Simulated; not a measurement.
# The cost of calculations on CuSiNH2OF2

CuSiNH2OF2 (SMILES N[Si](F)=[O+][Cu-][F]) has 8 atoms, and is taken here as neutral and with spin multiplicity 1. A run at the r²SCAN-D4/def2-SVP level (115 basis functions) finished in 1.3 s, on 2 threads of an Intel Xeon 6975P-C (Granite Rapids). Every run below took under ten seconds.

Neighbour distances include: Cu–F 1.70 Å, Cu–O 1.86 Å, Si–F 1.58 Å, Si–O 1.52 Å. Single points, run with an electronic-structure code. Each one ran with 2 threads of an Intel Xeon 6975P-C (Granite Rapids).
- r²SCAN-D4 (def2-SVP, 115 functions; no search from other starts): 1.3 s; energy −2260.24588 hartree, HOMO–LUMO gap 1.67 eV
- HF (STO-3G, 49 functions): 1.6 s; energy −2230.66419 hartree

No ratio is drawn from the two times, since the runs differ in settings.

The r²SCAN-D4/def2-SVP run was launched with `dft run input.yaml --threads 2 --pin off --max-ram 4350MiB --events-out events.jsonl --progress --plain --runs-dir runs`.

Times are wall-clock times, each measured once on a shared host, where other jobs can slow it. The program was a development build of December 2026, and later builds may differ in speed. Unless noted, its times include a search for a lower state from other starts. Results belong to these settings; their convergence is not shown here.
